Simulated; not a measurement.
# The cost of calculations on BN2H4F

BN2H4F (SMILES NB(N)F) has 8 atoms, and is taken here as neutral and with spin multiplicity 3, which need not be its ground state. A run at the RPA@r²SCANh/def2-mTZVPP level (111 basis functions) finished in 3.7 min, on 1 thread of an Arm Neoverse N1.

Neighbour distances: B–F 1.35 Å, B–N 1.41 Å, N–H 1.00 Å. Single point, run with an electronic-structure code. Settings: def2-mTZVPP (111 functions); restricted open-shell. RPA@r²SCANh (4 frozen orbitals) took 3.7 min on 1 thread of an Arm Neoverse N1. Result: energy −236.30785 hartree, correlation energy −0.99207 hartree.

Another geometry was used too. Neighbour distances: B–F 1.36 Å, B–N 1.42 Å, N–H 1.01 Å. Single point, run with an electronic-structure code. Settings: def2-TZVPD (187 functions); unrestricted. PBE0 took 23 s on 1 thread of an Arm Neoverse V2. Result: energy −236.39195 hartree.

The RPA@r²SCANh/def2-mTZVPP run was launched with `dft run input.yaml --threads 1 --pin off --max-ram 2610MiB --events-out events.jsonl --progress --plain --runs-dir runs`.

Each time is the wall time of a single run on a host shared with other jobs, which makes it rough. The times of the program are those of a development build of December 2026. Unless noted, its times include a search for a lower state from other starts. Results belong to these settings; their convergence is not shown here.
